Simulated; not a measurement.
# The cost of calculations on ReO3Br

ReO3Br has 5 atoms, and is taken here with a charge of +1 and with spin multiplicity 2. A run at the PBE0-D4/def2-TZVP level (181 basis functions) took 14 s, on 4 threads of an Arm Neoverse V2, building on an earlier run. Every run below took under a minute.

Neighbour distances: Re–Br 2.39 Å, Re–O 1.69 Å. Single points, run with an electronic-structure code. Settings: def2-TZVP (181 functions); unrestricted; no search from other starts; core potential; started from an earlier run. Each one ran with 4 threads of an Arm Neoverse V2.
- PBE-D4: 12 s; energy −2877.44115 hartree
- r²SCAN-D4: 22 s; energy −2877.89944 hartree
- PBE0-D4: 14 s; energy −2877.39785 hartree

No ratio to PBE-D4 is drawn for r²SCAN-D4 or PBE0-D4, because of a start from an earlier run.

The PBE0-D4 run was launched with `dft run in.yaml --threads 4 --pin off --events-out ev --progress --plain --max-ram 3916MiB`.

Times are wall-clock times, each measured once on a host shared with other jobs, which makes it rough. The program was a development build of December 2026, and later builds may differ in speed. Results belong to these settings; their convergence is not shown here.
